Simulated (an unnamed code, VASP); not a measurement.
# Cd9Zn6Te15: PBEsol and HSE06

The system is an interface cell of composition Cd9Zn6Te15. A run at the HSE06 level (30 atoms, 4×4×1 k mesh) needed 40 s in the unnamed code, on one NVIDIA GB200 GPU and 8 threads of an Arm Neoverse V2.

Cell: 30 atoms, edges of 4.289, 4.289 and 56.621 Å, angles of 90°, 90° and 120°. Single point with forces, populations and analysis of states, computed with the unnamed code. Settings: plane waves to 420 eV with PAW; a 4×4×1 k mesh; no spin polarisation. HSE06 took 40 s on one NVIDIA GB200 GPU and 8 threads of an Arm Neoverse V2. Result: gap 1.30 eV, largest force 0.050 eV/Å.

The cell is the same as above. Single point with forces, stress and fields on a grid, run with VASP 6.6.1. Settings: plane waves to 400 eV with PAW (Cd, Te, Zn); a 6×6×1 k mesh; no spin polarisation. PBEsol result: gap 0.39 eV, largest force 0.013 eV/Å.

The HSE06 run was launched with `dft run in.yaml --threads 8 --pin off --max-ram 118750MiB --runs-dir r --events-out ev --progress --plain --backend cuda --devices 0, --max-vram 170GiB`.

Times are wall-clock times, each measured once on a shared host, where other jobs can slow it. Other jobs may have used the GPU too. The unnamed code was a development build of December 2026, and later builds may differ in speed. Gaps lie between the cell's highest filled and lowest empty level on the k mesh. The results hold for the settings shown, and need not be converged.
